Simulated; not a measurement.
# C2H3LiN at 2 levels of theory: results, times and hardware

C2H3LiN (SMILES [Li][CH2]C#[NH+]) has 7 atoms, and is taken here with a charge of +1 and with spin multiplicity 1. A run at the r²SCAN-D4/def2-SVP level (66 basis functions) took 1.8 s, on 1 thread of an Arm Neoverse V2. Every run below took under ten seconds.

Neighbour distances include: C–N 1.18 Å, C–C 1.33 Å, Li–C 2.12 Å, N–H 1.00 Å. Single points, computed with an electronic-structure code. Hardware for each run: 1 thread of an Arm Neoverse V2.

| Method | Basis | Energy (hartree) | Wall time | Notes |
| --- | --- | --- | --- | --- |
| r²SCAN-D4 | def2-SVP (66 functions) | −139.85066 | 1.8 s | no search from other starts |
| HF | STO-3G (23 functions) | −137.39300 | 0.12 s |  |

No cost ratio is given, since the runs differ in settings.

The r²SCAN-D4/def2-SVP run was launched with `dft run input.yaml --threads 1 --pin off --max-ram 2610MiB --events-out events.jsonl --progress --plain --runs-dir runs`.

Each time is the wall time of a single run on a shared host, where other jobs can slow it. The program was a development build of December 2026, and later builds may differ in speed. Unless noted, its times include a search for a lower state from other starts. The results hold for the settings shown, and need not be converged.
